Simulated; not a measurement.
# InSiPH3 at 2 levels of theory: results, times and hardware

InSiPH3 (SMILES P[Si][InH]) has 6 atoms, and is taken here as neutral and with spin multiplicity 2. A run at the r²SCAN-D4/def2-SVP level (77 basis functions) finished in 5.4 s, on 1 thread of an Arm Neoverse V1.

Neighbour distances: In–Si 2.87 Å, Si–P 2.28 Å, In–H 2.07 Å, P–H 1.40 Å. Single points, run with an electronic-structure code. Settings: unrestricted. Each one ran with 1 thread of an Arm Neoverse V1.
- r²SCAN-D4 (def2-SVP, 77 functions; no search from other starts; core potential): 5.4 s; energy −822.51066 hartree
- HF (STO-3G, 48 functions): 7.8 s; energy −6306.96080 hartree

No cost ratio is given, since the runs differ in settings.

The r²SCAN-D4/def2-SVP run was launched with `dft run input.yaml --threads 1 --pin off --max-ram 2610MiB --events-out events.jsonl --progress --plain --runs-dir runs`.

Times are wall-clock times, each measured once on a host shared with other jobs, which makes it rough. The program was a development build of December 2026, and later builds may differ in speed. Unless noted, its times include a search for a lower state from other starts. Results belong to these settings; their convergence is not shown here.
